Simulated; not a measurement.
# The cost of calculations on SnH3SeS

SnH3SeS (SMILES [SH2+][SnH]=[Se]) has 6 atoms, and is taken here with a charge of +1 and with spin multiplicity 1. A run at the r²SCAN-D4/def2-SVP level (91 basis functions) needed 1.7 s, on 2 threads of an Arm Neoverse V1. Every run below took under ten seconds.

Neighbour distances: Sn–Se 2.36 Å, Sn–S 2.89 Å, Sn–H 1.90 Å, S–H 1.33 Å. Single points, computed with an electronic-structure code. Hardware for each run: 2 threads of an Arm Neoverse V1.

| Method | Basis | Energy (hartree) | Wall time | Notes |
| --- | --- | --- | --- | --- |
| r²SCAN-D4 | def2-SVP (91 functions) | −3015.19976 | 1.7 s | no search from other starts; core potential |
| HF | STO-3G (57 functions) | −8731.58602 | 0.60 s |  |

No cost ratio is given, since the runs differ in settings.

The r²SCAN-D4/def2-SVP run was launched with `dft run input.yaml --threads 2 --pin off --max-ram 4350MiB --events-out events.jsonl --progress --plain --runs-dir runs`.

Times are wall-clock times, each measured once on a host shared with other jobs, which makes it rough. The program was a development build of December 2026, and later builds may differ in speed. Unless noted, its times include a search for a lower state from other starts. Results belong to these settings; their convergence is not shown here.
